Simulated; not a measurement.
# C4H6O4: results and run times by method

C4H6O4 (SMILES COC1COC(=O)O1) has 14 atoms, and is taken here as neutral and with spin multiplicity 1. A run at the CCSD(T)/def2-SVP level (142 basis functions) needed 43 s, on 4 threads of an Arm Neoverse V1. Every run below took under a minute.

Neighbour distances: C–O 1.18 to 1.42 Å, C–C 1.53 Å, C–H 1.10 to 1.11 Å. Single points, run with an electronic-structure code. Hardware for each run: 4 threads of an Arm Neoverse V1.

| Method | Basis | Energy (hartree) | Correlation energy (hartree) | Wall time | Notes |
| --- | --- | --- | --- | --- | --- |
| MP2 | def2-TZVPP (332 functions) | −456.18373 | −1.56956 | 9.3 s | 8 frozen orbitals |
| CCSD(T) | def2-SVP (142 functions) | −455.40860 | −1.33423 | 43 s | 8 frozen orbitals |

No ratio is drawn from the two times, since the runs differ in settings.

Another geometry was used too. Neighbour distances: C–O 1.18 to 1.42 Å, C–C 1.54 Å, C–H 1.09 to 1.10 Å. Single point, run with an electronic-structure code. Settings: def2-SVP (142 functions); no search from other starts. r²SCAN-D4 took 2.1 s on 4 threads of an Arm Neoverse V1. Result: energy −456.35619 hartree.

The CCSD(T)/def2-SVP run was launched with `dft run input.yaml --threads 4 --pin off --max-ram 8700MiB --events-out events.jsonl --progress --plain --runs-dir runs`.

Times are wall-clock times, each measured once on a shared host, where other jobs can slow it. The program was a development build of December 2026, and later builds may differ in speed. Unless noted, its times include a search for a lower state from other starts. Results belong to these settings; their convergence is not shown here.
